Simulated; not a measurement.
# Al33P31 at 2 levels of theory: results, times and hardware

The system is a supercell of composition Al33P31 with a charge of −1 per cell. A run at the HSE06 level (64 atoms, 1×1×1 shifted k mesh) needed 19 s, on one NVIDIA GB200 GPU and 8 threads of an Arm Neoverse V2. Every run below took under a minute.

Cell: 64 atoms, edges of 10.940 Å, angles of 90°, 20.46 Å³ per atom. Single point with forces, populations and analysis of states, computed with an electronic-structure code. Settings: plane waves to 420 eV with PAW; a 1×1×1 shifted k mesh; spin-polarised; symmetry off. HSE06 took 19 s on one NVIDIA GB200 GPU and 8 threads of an Arm Neoverse V2. Result: largest force 0.081 eV/Å.

At one k point in this cell, the results of HSE06 may be off.

Starting cell: 64 atoms, edges of 10.940 Å, angles of 90°, 20.46 Å³ per atom. Its atoms' positions may differ from those above. Relaxation of the atoms, computed with an electronic-structure code. Further output: populations. Settings: plane waves to 420 eV with PAW; a 1×1×1 shifted k mesh; spin-polarised; symmetry off. PBEsol took 3.6 s on one NVIDIA GB200 GPU and 8 threads of an Arm Neoverse V2. Result: gap 0.30 eV, net moment 1.00 μB.

The HSE06 run was launched with `dft run in.yaml --threads 8 --pin off --max-ram 118750MiB --runs-dir r --events-out ev --progress --plain --backend cuda --devices 0, --max-vram 170GiB`.

Each time is the wall time of a single run on a host shared with other jobs, which makes it rough. Other jobs may have used the GPU too. The program was a development build of December 2026, and later builds may differ in speed. With spin, its times can include a search for a lower state. Gaps lie between the cell's highest filled and lowest empty level on the k mesh. The results hold for the settings shown, and need not be converged.
